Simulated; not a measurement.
# How long does r²SCAN take for Rb3CrAs2?

The system is a crystal of composition Rb3CrAs2. A run at the r²SCAN level (6 atoms, 6×6×4 k mesh) finished in 3.8 min, on 1 thread of an Arm Neoverse V2.

Cell: 6 atoms, space group P-4m2, edges of 5.312, 5.312 and 7.716 Å, angles of 90°, 36.29 Å³ per atom. Single points with forces, stress and populations, run with an electronic-structure code. Settings: a 6×6×4 k mesh; spin-polarised. Each one ran with 1 thread of an Arm Neoverse V2.
- PBE (plane waves to 420 eV with PAW; also bands on a path, DOS, Bader charges and fields on a grid): 5.3 min; no gap, pressure 0.0 GPa, largest force 0.005 eV/Å, net moment 3.00 μB
- r²SCAN (plane waves to 500 eV with PAW): 3.8 min; no gap, pressure −0.3 GPa, largest force 0.041 eV/Å, net moment 3.00 μB

No ratio is drawn from the two times, since the runs differ in settings.

The r²SCAN run was launched with `dft run input.yaml --threads 1 --pin off --max-ram 2560MiB --backend cpu --events-out ev --progress --plain --runs-dir out`.

Times are wall-clock times, each measured once on a shared host, where other jobs can slow it. The times of the program are those of a development build of December 2026. With spin, its times can include a search for a lower state. Some runs may not have reached the lowest state. Results belong to these settings; their convergence is not shown here.
